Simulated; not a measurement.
# C4H4N2O2: results and run times by method

C4H4N2O2 (SMILES O=Cn1cc(O)cn1) has 12 atoms, and is taken here as neutral and with spin multiplicity 1. A run at the r²SCAN-D4/def2-SVP level (132 basis functions) finished in 1.6 s, on 4 threads of an Arm Neoverse V1.

Neighbour distances include: C–O 1.20 to 1.35 Å, N–N 1.34 Å, C–N 1.30 to 1.38 Å, C–C 1.37 to 1.43 Å. Single points, run with an electronic-structure code. Each run used 4 threads of an Arm Neoverse V1.
- r²SCAN-D4 (def2-SVP, 132 functions; no search from other starts): 1.6 s; energy −414.22720 hartree
- HF (STO-3G, 44 functions): 0.18 s; energy −407.03884 hartree

No ratio is drawn from the two times, since the runs differ in settings.

The r²SCAN-D4/def2-SVP run was launched with `dft run input.yaml --threads 4 --pin off --max-ram 7830MiB --events-out events.jsonl --progress --plain --runs-dir runs`.

Each time is the wall time of a single run on a shared host, where other jobs can slow it. The program was a development build of December 2026, and later builds may differ in speed. Unless noted, its times include a search for a lower state from other starts. Results belong to these settings; their convergence is not shown here.
